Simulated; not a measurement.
# C2H6OSeSi: results and run times by method

C2H6OSeSi (SMILES C1O[SiH2]C[Se]1) has 11 atoms, and is taken here as neutral and with spin multiplicity 1. A run at the CCSD(T)/def2-SVP level (122 basis functions) needed 17 s, on 2 threads of an Intel Xeon Platinum 8259CL (Cascade Lake). Every run below took under a minute.

Neighbour distances include: C–Se 1.98 to 2.01 Å, Si–O 1.68 Å, Si–C 1.89 Å, C–O 1.39 Å. Single points, computed with an electronic-structure code. Hardware for each run: 2 threads of an Intel Xeon Platinum 8259CL (Cascade Lake).
- PBE0 (def2-SVPD, 176 functions; also forces): 8.4 s; energy −2845.05189 hartree, HOMO–LUMO gap 5.84 eV, dipole 1.08 D
- MP2 (def2-TZVPP, 267 functions; 17 frozen orbitals): 11 s; energy −2843.94082 hartree, correlation energy −0.96794 hartree
- CCSD(T) (def2-SVP, 122 functions; 17 frozen orbitals): 17 s; energy −2843.24151 hartree, correlation energy −0.85732 hartree

No ratio to PBE0/def2-SVPD is drawn for MP2/def2-TZVPP or CCSD(T)/def2-SVP, since the runs differ in settings.

Another geometry was used too. Neighbour distances include: C–Se 1.96 to 1.99 Å, Si–O 1.63 Å, Si–C 1.92 Å, C–O 1.37 Å. Single point, run with an electronic-structure code. Settings: def2-SVP (122 functions); no search from other starts. r²SCAN-D4 took 2.5 s on 2 threads of an Intel Xeon Platinum 8259CL (Cascade Lake). Result: energy −2845.49597 hartree.

The CCSD(T)/def2-SVP run was launched with `dft run input.yaml --threads 2 --pin off --max-ram 4350MiB --events-out events.jsonl --progress --plain --runs-dir runs`.

Each time is the wall time of a single run on a host shared with other jobs, which makes it rough. The program was a development build of December 2026, and later builds may differ in speed. Unless noted, its times include a search for a lower state from other starts. The results hold for the settings shown, and need not be converged.
